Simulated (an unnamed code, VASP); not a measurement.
# How long does HSE06 take for C24F4?

The system is a slab of composition C24F4. A run at the HSE06 level (28 atoms, 4×3×1 k mesh) took 2.5 h in VASP, on one NVIDIA H100 GPU and 4 MPI ranks on an AMD EPYC 7R13 (Zen 3).

Cell: 28 atoms, edges of 2.513, 3.554 and 29.321 Å, angles of 90°. Single points with forces and stress, run with VASP 6.6.1. Settings: plane waves to 520 eV with PAW (C, F); no spin polarisation.
- PBEsol (6×4×1 mesh): 12 min with 1 MPI rank on an Intel Xeon; gap 4.21 eV, largest force 0.471 eV/Å
- HSE06 (4×3×1 mesh; PRECFOCK = Fast): 2.5 h on one NVIDIA H100 GPU and 4 MPI ranks on an AMD EPYC 7R13 (Zen 3); gap 5.65 eV, largest force 0.231 eV/Å

No ratio is drawn from the two times, since the runs differ in hardware and settings. The time of HSE06 includes a first step with PBE, which took 2.2 min. A busy host probably lengthened the run of HSE06.

Another structure of this composition, at the start: 28 atoms, edges of 2.522, 5.045 and 25.297 Å, angles of 90°. Relaxation of the atoms, run with the unnamed code. Settings: plane waves to 500 eV with PAW; an 8×4×1 k mesh; no spin polarisation; r²SCAN. Result: gap 4.69 eV.

Each step of the HSE06 run was launched with `mpirun -np 4 vasp_std > vasp.out`.

Each time is the wall time of a single run on a host shared with other jobs, which makes it rough. Other jobs may have used the GPU too. The unnamed code was a development build of December 2026. Gaps lie between the cell's highest filled and lowest empty level on the k mesh. The results hold for the settings shown, and need not be converged.
